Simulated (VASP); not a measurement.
# How long does r²SCAN take for AlAs5?

The system is a crystal of composition AlAs5. A run at the r²SCAN level (6 atoms, 12×12×4 k mesh) finished in 9.6 min in VASP, with 1 MPI rank on an AMD EPYC (Zen 5). Every run below took under ten minutes.

Cell: 6 atoms, space group P-6m2, edges of 4.370, 4.370 and 8.855 Å, angles of 90°, 90° and 120°, 24.41 Å³ per atom. Single points with forces and stress, computed with VASP 6.6.1. Settings: a 12×12×4 k mesh; no spin polarisation. Hardware for each run: 1 MPI rank on an AMD EPYC (Zen 5).
- PBE (plane waves to 500 eV with PAW (Al, As)): 1.9 min; no gap, pressure 0.2 GPa, largest force 0.033 eV/Å
- r²SCAN (plane waves to 550 eV with PAW (Al, As); also fields on a grid): 9.6 min; no gap, pressure −1.8 GPa, largest force 0.166 eV/Å

No cost ratio is given, since the runs differ in settings. The time of r²SCAN includes a first step with PBE, which took 2.4 min.

Each step of the r²SCAN run was launched with `mpirun -np 1 vasp_std > vasp.out`.

Each time is the wall time of a single run on a shared host, where other jobs can slow it. The results hold for the settings shown, and need not be converged.
